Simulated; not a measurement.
# Timings for Ti8GeN6: LDA, r²SCAN and more

The system is a supercell of composition Ti8GeN6. A run at the r²SCAN level (15 atoms, 4×4×4 k mesh) took 11 s, on 8 threads of an Intel Xeon Platinum 8488C (Sapphire Rapids).

Cell: 15 atoms, edges of 6.006 Å, angles of 60°, 10.21 Å³ per atom. Single points with forces, computed with an electronic-structure code. Settings: a 4×4×4 k mesh; no spin polarisation. Hardware for each run: 8 threads of an Intel Xeon Platinum 8488C (Sapphire Rapids).

| Method | Basis | Gap (eV) | Largest force (eV/Å) | Wall time |
| --- | --- | --- | --- | --- |
| LDA | PAW (an earlier set), 420 eV | none | 0.323 | 4.7 s |
| PBEsol | PAW (an earlier set), 420 eV | none | 0.179 | 4.6 s |
| r²SCAN | PAW (an earlier set), 500 eV | none | 0.190 | 11 s |

No ratio to LDA is drawn for r²SCAN, since the runs differ in settings.

The r²SCAN run was launched with `dft run input.yaml --threads 8 --pin off --max-ram 19783MiB --backend cpu --events-out ev --progress --plain --runs-dir out`.

Each time is the wall time of a single run on a host shared with other jobs, which makes it rough. The program was a development build of December 2026, and later builds may differ in speed. The results hold for the settings shown, and need not be converged.
